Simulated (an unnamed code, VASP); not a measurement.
# MgZn15O16: results and run times by method

The system is a periodic cell of composition MgZn15O16. A run at the HSE06 level (192 atoms, 1×1×1 k mesh) took 3.3 min in the unnamed code, on one NVIDIA GB200 GPU and 8 threads of an Arm Neoverse V2.

Cell: 192 atoms, edges of 12.913, 16.804 and 10.427 Å, angles of 90°, 11.78 Å³ per atom. Single point with forces, populations and analysis of states, computed with the unnamed code. Settings: plane waves to 420 eV with PAW; a 1×1×1 k mesh; no spin polarisation. HSE06 took 3.3 min on one NVIDIA GB200 GPU and 8 threads of an Arm Neoverse V2. Result: gap 2.68 eV, largest force 0.182 eV/Å.

The cell is the same as above. Single point with forces and stress, computed with VASP 6.6.1. Settings: plane waves to 520 eV with PAW (Mg, O, Zn); a 1×1×1 shifted k mesh; no spin polarisation; PBEsol. Result: gap 2.80 eV, pressure 0.9 GPa, largest force 0.088 eV/Å.

The HSE06 run was launched with `dft run in.yaml --threads 8 --pin off --max-ram 118750MiB --runs-dir r --events-out ev --progress --plain --backend cuda --devices 0, --max-vram 170GiB`.

Times are wall-clock times, each measured once on a host shared with other jobs, which makes it rough. Other jobs may have used the GPU too. The times of the unnamed code are those of a development build of December 2026. Gaps are read on the k mesh, which can miss the band edges. The results hold for the settings shown, and need not be converged.
